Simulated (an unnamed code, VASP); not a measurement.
# What PBE and r²SCAN cost for BiSBr

The system is a crystal of composition BiSBr. A relaxation of cell and atoms at the r²SCAN+rVV10 level (6 atoms, 6×6×4 k mesh) finished in 68 min in VASP, with 1 MPI rank on an AMD EPYC (Zen 5).

Starting cell: 6 atoms, space group P4/nmm, edges of 4.373, 4.373 and 7.645 Å, angles of 90°, 24.37 Å³ per atom. Relaxation of cell and atoms, run with VASP 6.6.1. Settings: plane waves to 550 eV with PAW (Bi_d, Br, S); a 6×6×4 k mesh; no spin polarisation. r²SCAN+rVV10 took 68 min with 1 MPI rank on an AMD EPYC (Zen 5). Result: relaxed volume 25.12 Å³/atom, gap 0.54 eV.

The time of r²SCAN+rVV10 includes a first relaxation with PBE, which took 18 min.

Starting cell: 6 atoms, space group P4/nmm, edges of 4.441, 4.441 and 7.867 Å, angles of 90°, 25.86 Å³ per atom. Relaxation of cell and atoms, run with the unnamed code. Settings: plane waves to 420 eV with PAW; an 8×8×6 k mesh; no spin polarisation; PBE on 1 thread of an Arm Neoverse V2. Result: relaxed volume 25.99 Å³/atom, gap 0.23 eV.

Each step of the r²SCAN+rVV10 run was launched with `mpirun -np 1 vasp_std > vasp.out`.

Times are wall-clock times, each measured once on a host shared with other jobs, which makes it rough. The unnamed code was a development build of December 2026. Gaps are read on the k mesh, which can miss the band edges. Results belong to these settings; their convergence is not shown here.
